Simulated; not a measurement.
# AlSiH4Se: results and run times by method

AlSiH4Se has 7 atoms, and is taken here with a charge of +1 and with spin multiplicity 1. A run at the CCSD(T)/def2-TZVPP level (188 basis functions) finished in 54 s, on 2 threads of an Arm Neoverse V1. Every run below took under a minute.

Neighbour distances include: Si–Se 2.21 Å, Al–Si 2.51 Å, Se–H 1.47 Å, Si–H 1.64 Å. Single points, computed with an electronic-structure code. Settings: def2-TZVPP (188 functions). Each one ran with 2 threads of an Arm Neoverse V1.

| Method | Energy (hartree) | Correlation energy (hartree) | HOMO–LUMO gap (eV) | Wall time | Notes |
| --- | --- | --- | --- | --- | --- |
| PBE-D4 | −2934.94739 | – | – | 2.4 s |  |
| r²SCAN-D4 | −2935.52211 | – | – | 5.5 s |  |
| B3LYP-D4 | −2935.68162 | – | – | 3.4 s |  |
| PBE0-D4 | −2935.06980 | – | 5.02 | 3.4 s |  |
| ωB97M-V | −2935.40594 | – | – | 12 s |  |
| CCSD(T) | −2933.26600 | −0.51646 | – | 54 s | 19 frozen orbitals |

With matching settings and hardware, r²SCAN-D4 took about 2.3 times as long as PBE-D4, ωB97M-V about 4.9 times and CCSD(T) about 23 times.

The CCSD(T) run was launched with `dft run in.yaml --threads 2 --pin off --events-out ev --progress --plain --max-ram 4352MiB`.

Each time is the wall time of a single run on a shared host, where other jobs can slow it. The times of the program are those of a development build of December 2026. Unless noted, its times include a search for a lower state from other starts. The results hold for the settings shown, and need not be converged.
